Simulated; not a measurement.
# The cost of calculations on C5H9Br

C5H9Br (SMILES CC1(Br)CCC1) has 15 atoms, and is taken here as neutral and with spin multiplicity 3, which need not be its ground state. A run at the PBE0/def2-SVPD level (213 basis functions) took 81 s, on 2 threads of an Intel Xeon Platinum 8259CL (Cascade Lake). Every run below took under five minutes.

Neighbour distances: C–Br 2.00 Å, C–C 1.52 to 1.55 Å, C–H 1.10 Å. Single point, computed with an electronic-structure code. Settings: def2-SVPD (213 functions); unrestricted. PBE0 took 81 s on 2 threads of an Intel Xeon Platinum 8259CL (Cascade Lake). Result: energy −2768.91937 hartree.

Another geometry was used too. Neighbour distances: C–Br 1.98 Å, C–C 1.51 to 1.54 Å, C–H 1.09 Å. Single point, run with an electronic-structure code. Settings: def2-SVP (147 functions); unrestricted; no search from other starts. r²SCAN-D4 took 17 s on 2 threads of an Intel Xeon Platinum 8259CL (Cascade Lake). Result: energy −2769.30241 hartree.

The PBE0/def2-SVPD run was launched with `dft run input.yaml --threads 2 --pin off --max-ram 5220MiB --events-out events.jsonl --progress --plain --runs-dir runs`.

Each time is the wall time of a single run on a shared host, where other jobs can slow it. The program was a development build of December 2026, and later builds may differ in speed. Unless noted, its times include a search for a lower state from other starts. Results belong to these settings; their convergence is not shown here.
